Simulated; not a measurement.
# The cost of calculations on Zn16Si16SbP31

The system is a supercell of composition Zn16Si16SbP31. A run at the HSE06 level (64 atoms, 1×1×1 shifted k mesh) took 6.2 min, on 7 threads of an Arm Neoverse V2. Every run below took under ten minutes.

Starting cell: 64 atoms, edges of 10.705, 10.705 and 10.445 Å, angles of 90°, 18.70 Å³ per atom. Relaxation of the atoms, run with an electronic-structure code. Further output: populations. Settings: plane waves to 420 eV with PAW; a 1×1×1 shifted k mesh; no spin polarisation; symmetry off. PBEsol took 89 s on 7 threads of an Arm Neoverse V2. Result: gap 1.62 eV.

Cell: 64 atoms, edges of 10.705, 10.705 and 10.445 Å, angles of 90°, 18.70 Å³ per atom. Its atoms' positions may differ from those above. Single point with forces, populations and analysis of states, computed with an electronic-structure code. Settings: plane waves to 420 eV with PAW; a 1×1×1 shifted k mesh; no spin polarisation; symmetry off. HSE06 took 6.2 min on 7 threads of an Arm Neoverse V2. Result: gap 2.42 eV, largest force 0.348 eV/Å.

Each time is the wall time of a single run on a host shared with other jobs, which makes it rough. The times of the program are those of a development build of December 2026. Gaps lie between the cell's highest filled and lowest empty level on the k mesh. Results belong to these settings; their convergence is not shown here.
